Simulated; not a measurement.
# C3H7NOSe at 3 levels of theory: results, times and hardware

C3H7NOSe (SMILES O=CNCC[SeH]) has 13 atoms, and is taken here as neutral and with spin multiplicity 1. A run at the CCSD(T)/def2-SVP level (137 basis functions) needed 26 s, on 4 threads of an Arm Neoverse V1. Every run below took under a minute.

Neighbour distances include: C–Se 1.98 Å, C–O 1.21 Å, C–N 1.36 to 1.45 Å, C–C 1.53 Å. Single points, computed with an electronic-structure code. Each one ran with 4 threads of an Arm Neoverse V1.

| Method | Basis | Energy (hartree) | Correlation energy (hartree) | Wall time | Notes |
| --- | --- | --- | --- | --- | --- |
| MP2 | def2-TZVPP (301 functions) | −2648.15704 | −1.21867 | 7.2 s | 14 frozen orbitals |
| CCSD(T) | def2-SVP (137 functions) | −2647.43340 | −1.07654 | 26 s | 14 frozen orbitals |

No ratio is drawn from the two times, since the runs differ in settings.

Another geometry was used too. Neighbour distances include: C–Se 1.98 Å, C–O 1.20 Å, C–N 1.35 to 1.44 Å, C–C 1.52 Å. Single point, computed with an electronic-structure code. Settings: def2-SVP (137 functions); no search from other starts. r²SCAN-D4 took 1.9 s on 4 threads of an Arm Neoverse V1. Result: energy −2649.44762 hartree.

The CCSD(T)/def2-SVP run was launched with `dft run input.yaml --threads 4 --pin off --max-ram 7830MiB --events-out events.jsonl --progress --plain --runs-dir runs`.

Each time is the wall time of a single run on a host shared with other jobs, which makes it rough. The program was a development build of December 2026, and later builds may differ in speed. Unless noted, its times include a search for a lower state from other starts. Results belong to these settings; their convergence is not shown here.
